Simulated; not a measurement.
# Timings for C2H11GaGeSi: r²SCAN and PBE0

C2H11GaGeSi (SMILES [CH3][Ga]([GeH3])[CH2][SiH3]) has 16 atoms, and is taken here as neutral and with spin multiplicity 3, which need not be its ground state. A run at the PBE0/def2-SVPD level (228 basis functions) took 25 s, on 2 threads of an Intel Xeon Platinum 8488C (Sapphire Rapids).

Neighbour distances include: Ga–Ge 2.44 Å, Ga–C 1.97 to 1.98 Å, Si–C 1.88 Å, Ge–H 1.54 Å. Single point, computed with an electronic-structure code. Settings: def2-SVPD (228 functions); unrestricted. PBE0 took 25 s on 2 threads of an Intel Xeon Platinum 8488C (Sapphire Rapids). Result: energy −4372.64789 hartree.

Another geometry was used too. Neighbour distances include: Ga–Ge 2.47 Å, Ga–C 2.05 Å, Si–C 1.90 Å, Ge–H 1.52 Å. Single point, computed with an electronic-structure code. Settings: def2-SVP (165 functions); unrestricted; no search from other starts. r²SCAN-D4 took 6.9 s on 2 threads of an Intel Xeon Platinum 8488C (Sapphire Rapids). Result: energy −4373.29169 hartree.

The PBE0/def2-SVPD run was launched with `dft run input.yaml --threads 2 --pin off --max-ram 5220MiB --events-out events.jsonl --progress --plain --runs-dir runs`.

Times are wall-clock times, each measured once on a host shared with other jobs, which makes it rough. The times of the program are those of a development build of December 2026. Unless noted, its times include a search for a lower state from other starts. The results hold for the settings shown, and need not be converged.
